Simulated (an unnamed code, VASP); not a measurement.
# PBE and r²SCAN for W2Te

The system is a crystal of composition W2Te. A run at the r²SCAN level (3 atoms, 10×10×10 k mesh) finished in the unnamed code, on 1 thread of an Arm Neoverse V2, building on an earlier run.

Starting cell: 3 atoms, space group Fm-3m, edges of 4.426 Å, angles of 60°, 20.44 Å³ per atom. Relaxations of cell and atoms, run with VASP 6.6.1. Settings: plane waves to 600 eV with PAW (Te, W_sv); no spin polarisation.
- PBE (12×12×12 mesh): 3.9 min with 1 MPI rank on an AMD EPYC 9R45 (Zen 5); relaxed volume 20.34 Å³/atom, no gap
- RPBE (7×7×7 mesh): 61 s with 1 MPI rank on an Intel Xeon Platinum 8488C (Sapphire Rapids); relaxed volume 20.61 Å³/atom, no gap

No ratio is drawn from the two times, since the runs differ in hardware and settings.

Another cell: 3 atoms, space group Fm-3m, edges of 4.332 Å, angles of 60°, 19.17 Å³ per atom. Single point with forces, stress, bands on a path, DOS, Bader charges, populations and fields on a grid, run with the unnamed code. Settings: plane waves to 500 eV with PAW; a 10×10×10 k mesh; no spin polarisation; started from an earlier run. r²SCAN result: no gap, pressure 8.4 GPa.

The r²SCAN run was launched with `dft run input.yaml --threads 1 --pin off --max-ram 2560MiB --backend cpu --events-out ev --progress --plain --runs-dir out`.

Each time is the wall time of a single run on a shared host, where other jobs can slow it. Results belong to these settings; their convergence is not shown here.
